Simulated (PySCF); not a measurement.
# C2H7BCl2Si: results and run times by method

C2H7BCl2Si (SMILES CC[SiH2]B(Cl)Cl) has 13 atoms, and is taken here as neutral and with spin multiplicity 1. An NMR calculation at the B3LYP/pcSseg-1 level (158 basis functions) took 16 s in PySCF, on 1 thread of an Arm Neoverse V1.

Neighbour distances include: B–Cl 1.75 Å, Si–C 1.90 Å, B–Si 2.02 Å, C–C 1.53 Å. NMR calculations, computed with PySCF 2.14.0 (with in-house routines). Settings: pcSseg-1 (158 functions); density fitting. Each one ran with 1 thread of an Arm Neoverse V1.
- KT3: 23 s; mean C shielding 171.5 ppm, mean H shielding 29.47 ppm, HOMO–LUMO gap 4.08 eV
- PBE: 23 s; mean C shielding 170.3 ppm, mean H shielding 29.30 ppm, HOMO–LUMO gap 3.88 eV
- B3LYP: 16 s; mean C shielding 170.3 ppm, mean H shielding 29.58 ppm, HOMO–LUMO gap 5.65 eV
- PBE0: 16 s; mean C shielding 176.3 ppm, mean H shielding 29.44 ppm, HOMO–LUMO gap 6.00 eV
- WP04: 16 s; mean C shielding 161.9 ppm, mean H shielding 29.95 ppm, HOMO–LUMO gap 5.31 eV

On like hardware and at like settings, PBE0 took about 0.70 times as long as PBE. A ratio under one can come from fewer iterations or a quieter host.

Each time is the wall time of a single run on a host shared with other jobs, which makes it rough. Results belong to these settings; their convergence is not shown here.
